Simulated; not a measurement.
What HF and r²SCAN cost for BeGaSiSbH4

BeGaSiSbH4 has 8 atoms, and is taken here as neutral and with spin multiplicity 1. A run at the r²SCAN-D4/def2-SVP level (105 basis functions) finished in 2.2 s, on 2 threads of an Intel Xeon at 2.7 GHz. Every run below took under ten seconds.

Neighbour distances include: Ga–Sb 1.95 Å, Si–Sb 1.97 Å, Be–Sb 1.69 Å, Ga–H 1.88 Å. Single points, run with an electronic-structure code. Each run used 2 threads of an Intel Xeon at 2.7 GHz.

Method     Basis                     Energy (hartree)  Wall time  Notes
r²SCAN-D4  def2-SVP (105 functions)  −2470.94583       2.2 s      no search from other starts; core potential
HF         STO-3G (63 functions)     −8454.17944       1.4 s

No cost ratio is given, since the runs differ in settings.

The r²SCAN-D4/def2-SVP run was launched with:
    dft run input.yaml --threads 2 --pin off --max-ram 4350MiB --events-out events.jsonl --progress --plain --runs-dir runs

Each time is the wall time of a single run on a shared host, where other jobs can slow it. The program was a development build of December 2026, and later builds may differ in speed. Unless noted, its times include a search for a lower state from other starts. The results hold for the settings shown, and need not be converged.
